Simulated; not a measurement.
# The cost of calculations on C3H9NOW

C3H9NOW has 15 atoms, and is taken here with a charge of +1 and with spin multiplicity 2. A run at the PBE0/def2-SVPD level (210 basis functions) took 1.7 min, on 2 threads of an Intel Xeon 6975P-C (Granite Rapids). Every run below took under five minutes.

Neighbour distances include: W–O 1.71 Å, W–N 1.75 Å, W–C 2.12 Å, C–N 1.42 Å. Single point, run with an electronic-structure code. Settings: def2-SVPD (210 functions); unrestricted; core potential. PBE0 took 1.7 min on 2 threads of an Intel Xeon 6975P-C (Granite Rapids). Result: energy −316.05865 hartree.

Neighbour distances include: W–O 1.71 Å, W–N 1.75 Å, W–C 2.12 Å, C–N 1.42 Å. Single point, run with an electronic-structure code. Settings: def2-SVP (147 functions); unrestricted; core potential. B97M-V took 74 s on 4 threads of an Arm Neoverse V1. Result: energy −316.31391 hartree.

The PBE0/def2-SVPD run was launched with `dft run input.yaml --threads 2 --pin off --max-ram 6090MiB --events-out events.jsonl --progress --plain --runs-dir runs`.

Times are wall-clock times, each measured once on a shared host, where other jobs can slow it. The times of the program are those of a development build of December 2026. Unless noted, its times include a search for a lower state from other starts. The results hold for the settings shown, and need not be converged.
